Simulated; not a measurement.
Al12P10F6 at 8 levels of theory: results, times and hardware

Al12P10F6 has 28 atoms, and is taken here as neutral and with spin multiplicity 1. A run at the RPA@PBE/def2-SVP level (480 basis functions) finished in 13 s, on one NVIDIA H100 GPU and 2 threads of an AMD EPYC 7R13 (Zen 3), building on an earlier run. Every run below took under a minute.

Neighbour distances: Al–P 2.26 to 2.60 Å, Al–Al 2.60 to 2.97 Å, Al–F 1.68 to 1.92 Å. Single points, run with an electronic-structure code. Settings: def2-SVP (480 functions); no search from other starts; started from an earlier run. Each one ran with one NVIDIA H100 GPU and 2 threads of an AMD EPYC 7R13 (Zen 3).

Method        Energy (hartree)  Correlation energy (hartree)  HOMO–LUMO gap (eV)  Dipole (D)  Wall time  Notes
LDA           −6891.84949       –                             1.79                –           6.0 s      density fitting
PBE-D4        −6917.00488       –                             1.86                4.35        12 s       density fitting; also forces
r²SCAN-D4     −6919.90739       –                             2.19                –           12 s       density fitting
CAM-B3LYP-D4  −6920.55638       –                             5.24                –           14 s       density fitting
PBE0-D4       −6917.55657       –                             3.29                4.69        15 s       density fitting; also forces
r²SCANh-D4    −6919.83499       –                             2.70                –           11 s       density fitting
MP2           −6908.73433       −3.02689                      –                   –           8.0 s      116 frozen orbitals
RPA@PBE       −6910.09876       −4.67942                      –                   –           13 s       116 frozen orbitals

No ratio to PBE-D4 is drawn for the higher levels, because of different settings or a start from an earlier run.

The RPA@PBE run was launched with:
    dft run in.yaml --threads 2 --pin off --events-out ev --progress --plain --max-ram 32768MiB --backend cuda --devices 0, --max-vram 18GiB

Times are wall-clock times, each measured once on a host shared with other jobs, which makes it rough. Other jobs may have used the GPU too. The times of the program are those of a development build of December 2026. Results belong to these settings; their convergence is not shown here.
